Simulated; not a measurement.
Timings for CH5B2Si: PBE, CCSD(T) and more

CH5B2Si has 9 atoms, and is taken here with a charge of −1 and with spin multiplicity 1. A run at the CCSD(T)/def2-TZVPPD level (244 basis functions) needed 5.3 min, on 2 threads of an Intel Xeon Platinum 8488C (Sapphire Rapids). Every run below took under ten minutes.

Neighbour distances include: B–Si 1.89 to 1.96 Å, B–C 1.33 Å, Si–H 1.51 Å, C–H 1.07 Å. Single points, computed with an electronic-structure code. Settings: def2-TZVPPD (244 functions). Each run used 2 threads of an Intel Xeon Platinum 8488C (Sapphire Rapids).

Method     Energy (hartree)  Correlation energy (hartree)  HOMO–LUMO gap (eV)  Wall time  Notes
PBE-D4     −379.99290        –                             –                   3.1 s
r²SCAN-D4  −380.18666        –                             –                   4.0 s
B3LYP-D4   −380.32436        –                             –                   4.8 s
PBE0-D4    −380.02820        –                             3.28                3.7 s
ωB97M-V    −380.19127        –                             –                   11 s
CCSD(T)    −379.59279        −0.59509                      –                   5.3 min    8 frozen orbitals

On like hardware and at like settings, r²SCAN-D4 took about 1.3 times as long as PBE-D4, ωB97M-V about 3.4 times and CCSD(T) about 100 times.

The CCSD(T) run was launched with:
    dft run in.yaml --threads 2 --pin off --events-out ev --progress --plain --max-ram 4352MiB

Times are wall-clock times, each measured once on a host shared with other jobs, which makes it rough. The times of the program are those of a development build of December 2026. Unless noted, its times include a search for a lower state from other starts. The results hold for the settings shown, and need not be converged.
